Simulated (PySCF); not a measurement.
# C5H10OS at 2 levels of theory: results, times and hardware

C5H10OS (SMILES COC1CC(C)S1) has 17 atoms, and is taken here as neutral and with spin multiplicity 1. An NMR calculation at the PBE0/pcSseg-1 level (176 basis functions) took 18 s in PySCF, on 1 thread of an AMD EPYC 7B13 (Zen 3). Every run below took under a minute.

Neighbour distances: C–S 1.84 to 1.87 Å, C–O 1.37 to 1.41 Å, C–C 1.51 to 1.53 Å, C–H 1.09 to 1.10 Å. NMR calculation, run with PySCF 2.14.0 (with in-house routines). Settings: pcSseg-1 (176 functions); density fitting; continuum solvent, chloroform. PBE0 took 18 s on 1 thread of an AMD EPYC 7B13 (Zen 3). Result: mean C shielding 136.9 ppm, mean H shielding 28.74 ppm, HOMO–LUMO gap 6.73 eV.

Another geometry was used too. Neighbour distances: C–S 1.83 to 1.84 Å, C–O 1.39 to 1.42 Å, C–C 1.52 to 1.54 Å, C–H 1.09 to 1.10 Å. Single point, run with PySCF 2.14.0 (with in-house routines). Settings: def2-SVP (152 functions); density fitting; continuum solvent, dichloromethane. TPSS took 12 s on 1 thread of an AMD EPYC 7B13 (Zen 3). Result: energy −669.68672 hartree, HOMO–LUMO gap 5.10 eV, dipole 2.65 D.

Times are wall-clock times, each measured once on a host shared with other jobs, which makes it rough. The results hold for the settings shown, and need not be converged.
